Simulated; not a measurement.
# WTlCl6 at 2 levels of theory: results, times and hardware

The system is a crystal of composition WTlCl6. A run at the r²SCAN level (8 atoms, 6×6×6 k mesh) took 81 s, on 4 threads of an Intel Xeon Platinum 8259CL (Cascade Lake).

Cell: 8 atoms, space group R-3, edges of 7.420 Å, angles of 54.8°, 31.78 Å³ per atom. Single points with forces, stress, bands on a path, DOS, Bader charges and populations, computed with an electronic-structure code. Settings: a 6×6×6 k mesh. Each one ran with 4 threads of an Intel Xeon Platinum 8259CL (Cascade Lake).

| Method | Basis | Gap (eV) | Pressure (GPa) | Largest force (eV/Å) | Net moment (μB) | Wall time | Notes |
| --- | --- | --- | --- | --- | --- | --- | --- |
| PBE | PAW, 420 eV | none | 0.0 | 0.002 | 1.00 | 74 s | spin-polarised; started from an earlier run |
| r²SCAN | PAW, 500 eV | none | −1.3 | 0.186 | – | 81 s | no spin polarisation; also fields on a grid |

No cost ratio is given, since the runs differ in settings.

The r²SCAN run was launched with `dft run input.yaml --threads 4 --pin off --max-ram 8192MiB --backend cpu --events-out ev --progress --plain --runs-dir out`.

Each time is the wall time of a single run on a shared host, where other jobs can slow it. The times of the program are those of a development build of December 2026. With spin, its times can include a search for a lower state. The results hold for the settings shown, and need not be converged.
